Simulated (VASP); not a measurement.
# The cost of calculations on BaFeO3

The system is a crystal of composition BaFeO3. A run at the HSE06 level (5 atoms, 3×3×3 k mesh) took 9.5 min in VASP, with 1 MPI rank on an Intel Xeon. Every run below took under ten minutes.

Cell: 10 atoms, space group P6_3/mmc, edges of 5.739, 5.739 and 4.822 Å, angles of 90°, 90° and 120°, 13.76 Å³ per atom. Single points with forces, stress and populations, run with VASP 6.6.1. Settings: plane waves to 520 eV with PAW (Ba_sv, Fe, O); spin-polarised.
- PBE (5×5×5 mesh): 1.8 min with 1 MPI rank on an AMD EPYC 9R45 (Zen 5); no gap, pressure −0.1 GPa, largest force 0.024 eV/Å, net moment 4.00 μB
- PBEsol (6×6×6 mesh): 70 s with 4 MPI ranks on an Intel Xeon 6975P-C (Granite Rapids); no gap, pressure −5.8 GPa, largest force 0.349 eV/Å, net moment 4.00 μB
- r²SCAN (6×6×6 mesh): 4.5 min with 4 MPI ranks on an Intel Xeon Platinum 8488C (Sapphire Rapids); no gap, pressure −3.8 GPa, largest force 0.408 eV/Å, net moment 4.00 μB

No ratio to PBE is drawn for r²SCAN, since the runs differ in hardware and settings.

Another cell: 5 atoms, space group Pm-3m, edges of 3.953 Å, angles of 90°, 12.36 Å³ per atom. Single point with populations, run with VASP 6.6.1. Settings: plane waves to 520 eV with PAW (Ba_sv, Fe, O); a 3×3×3 k mesh; spin-polarised. HSE06 took 9.5 min with 1 MPI rank on an Intel Xeon. Result: no gap, pressure 0.4 GPa, net moment 3.96 μB.

The time of HSE06 includes a first step with PBE, which took 14 s.

Each step of the HSE06 run was launched with `mpirun -np 1 vasp_std > vasp.out`.

Each time is the wall time of a single run on a shared host, where other jobs can slow it. The 3×3×3 mesh is coarse, and a denser one would cost more. The results hold for the settings shown, and need not be converged.
